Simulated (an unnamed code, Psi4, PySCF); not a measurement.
The cost of calculations on C6H6

C6H6 (SMILES C=C1C=CC=C1) has 12 atoms, and is taken here as neutral and with spin multiplicity 1. A run at the CCSD(T)/def2-TZVPP level (270 basis functions) needed 2.0 min in the unnamed code, on 4 threads of an Intel Xeon Platinum 8488C (Sapphire Rapids).

Neighbour distances: C–C 1.34 to 1.47 Å, C–H 1.08 Å. Single points, run with the unnamed code. Each one ran with 4 threads of an Intel Xeon Platinum 8488C (Sapphire Rapids).

Method     Basis                       Energy (hartree)  Correlation energy (hartree)  HOMO–LUMO gap (eV)  Dipole (D)  Wall time  Notes
LDA        def2-TZVPP (270 functions)  −230.11554        –                             2.54                –           1.2 s
BLYP-D4    def2-TZVPP (270 functions)  −232.19672        –                             2.56                –           2.1 s
B97M-V     def2-TZVPP (270 functions)  −232.28997        –                             2.89                –           5.5 s
r²SCAN-D4  def2-TZVPP (270 functions)  −232.13704        –                             2.81                0.61        3.4 s      also forces
BHLYP-D4   def2-TZVPP (270 functions)  −232.14149        –                             6.35                –           2.6 s
HSE06-D4   def2-TZVPP (270 functions)  −231.98532        –                             3.69                –           2.6 s
PBE0-D4    def2-TZVPP (270 functions)  −231.99933        –                             4.47                –           2.2 s
B2PLYP     def2-TZVPP (270 functions)  −232.06580        –                             –                   –           6.5 s      6 frozen orbitals
MP2        def2-QZVPP (522 functions)  −231.74458        −1.00438                      –                   –           28 s       6 frozen orbitals
RPA@PBE    def2-TZVPP (270 functions)  −232.19999        −1.52348                      –                   –           6.5 s      6 frozen orbitals
CCSD(T)    def2-TZVPP (270 functions)  −231.75740        −1.02710                      –                   –           2.0 min    6 frozen orbitals

At the same numerical settings on the same kind of machine, B2PLYP/def2-TZVPP took about 5.4 times as long as LDA/def2-TZVPP, RPA@PBE/def2-TZVPP about 5.4 times and CCSD(T)/def2-TZVPP about 100 times. No ratio to LDA/def2-TZVPP is drawn for r²SCAN-D4/def2-TZVPP or MP2/def2-QZVPP, since the runs differ in settings.

Neighbour distances: C–C 1.34 to 1.47 Å, C–H 1.08 Å. Single points, computed with Psi4 1.11. Settings: def2-SVP (114 functions).

Method      Energy (hartree)  Correlation energy (hartree)  HOMO–LUMO gap (eV)  Dipole (D)  Hardware                                               Notes
PBE         −231.71470        –                             2.59                0.64        1 thread, Intel Xeon 6975P-C (Granite Rapids)
r²SCAN      −231.87693        –                             2.83                0.67        1 thread, Intel Xeon Platinum 8375C (Ice Lake)
HF          −230.47657        –                             10.32               0.62        1 thread, Intel Xeon Platinum 8488C (Sapphire Rapids)  also forces
HSE06       −231.76179        –                             3.74                0.66        1 thread, AMD EPYC 7R43 (Zen 3)
DSD-PBEP86  −231.50114        –                             –                   –           1 thread, Intel Xeon Platinum 8259CL (Cascade Lake)    6 frozen orbitals; density fitting for correlation
MP2         −231.25568        −0.77911                      –                   –           1 thread, Intel Xeon Platinum 8488C (Sapphire Rapids)  6 frozen orbitals
MP3         −231.29469        −0.81812                      –                   –           1 thread, Intel Xeon Platinum 8259CL (Cascade Lake)    6 frozen orbitals
CCSD        −231.30193        −0.82537                      –                   –           1 thread, Intel Xeon Platinum 8488C (Sapphire Rapids)  6 frozen orbitals

MP2 gives 94 % of the correlation energy of CCSD.

The geometry is the same as just above. Single points, run with the unnamed code.

Method  Basis                     Energy (hartree)  Correlation energy (hartree)  HOMO–LUMO gap (eV)  Wall time  Hardware                   Notes
PBE     def2-SVP (114 functions)  −231.71470        –                             2.59                9.3 s      1 thread, Arm Neoverse V2
CCSDT   STO-3G (36 functions)     −228.26349        −0.44278                      –                   41 s       1 thread, Arm Neoverse V1  6 frozen orbitals; low accuracy setting; also forces

No ratio is drawn from the two times, since the runs differ in hardware and settings.

The geometry is the same as just above. Single points, computed with PySCF 2.14.0. Settings: def2-SVP (114 functions). Each run used 1 thread of an Intel Xeon at 2.7 GHz.

Method   Energy (hartree)  Correlation energy (hartree)  HOMO–LUMO gap (eV)  Dipole (D)  Notes
PBE      −231.71470        –                             2.59                0.64
r²SCAN   −231.87691        –                             2.83                0.67
B3LYP    −232.02535        –                             4.12                0.62
B2PLYP   −231.75914        –                             –                   –           6 frozen orbitals
CCSD(T)  −231.33781        −0.86124                      –                   –           6 frozen orbitals

The CCSD(T)/def2-TZVPP run was launched with:
    dft run in.yaml --threads 4 --pin off --events-out ev --progress --plain --max-ram 10444MiB

Times are wall-clock times, each measured once on a shared host, where other jobs can slow it. The unnamed code was a development build of December 2026, and later builds may differ in speed. Unless noted, its times include a search for a lower state from other starts. The results hold for the settings shown, and need not be converged.
